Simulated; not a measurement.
# C4H14GaNSi at 10 levels of theory: results, times and hardware

C4H14GaNSi has 21 atoms, and is taken here as neutral and with spin multiplicity 1. A run at the CCSD(T)/def2-TZVPP level needed 20 s, on one NVIDIA H100 GPU and 4 threads of an AMD EPYC 7R13 (Zen 3).

Neighbour distances include: Ga–N 1.85 Å, Ga–C 1.97 to 1.98 Å, Si–N 1.73 Å, C–C 1.52 to 1.53 Å. Single points, run with an electronic-structure code. Settings: def2-TZVPP. Each one ran with one NVIDIA H100 GPU and 4 threads of an AMD EPYC 7R13 (Zen 3).

| Method | Energy (hartree) | Dipole (D) | Wall time | Notes |
| --- | --- | --- | --- | --- |
| LDA | −2423.90239 | 1.46 | 2.4 s | also forces |
| PBE-D4 | −2429.35612 | 1.49 | 3.0 s | also forces |
| B97M-V | −2429.63935 | 1.65 | 3.5 s | also forces |
| r²SCAN-D4 | −2429.92258 | 1.51 | 2.5 s | also forces |
| B3LYP-D4 | −2430.20381 | 1.47 | 2.6 s | also forces |
| PBE0-D4 | −2429.46142 | 1.51 | 2.5 s | also forces |
| ωB97M-V | −2429.83527 | 1.50 | 3.4 s | also forces |
| PBE-QIDH | −2429.00194 | – | 3.2 s |  |
| MP2 | −2427.67650 | – | 2.9 s |  |
| CCSD(T) | −2427.79906 | – | 20 s |  |

No ratio to PBE-D4 is drawn for the higher levels, because of different settings or a GPU on a shared host.

Times are wall-clock times, each measured once on a shared host, where other jobs can slow it. Other jobs may have used the GPU too. The program was a development build of December 2026, and later builds may differ in speed. Unless noted, its times include a search for a lower state from other starts. The results hold for the settings shown, and need not be converged.
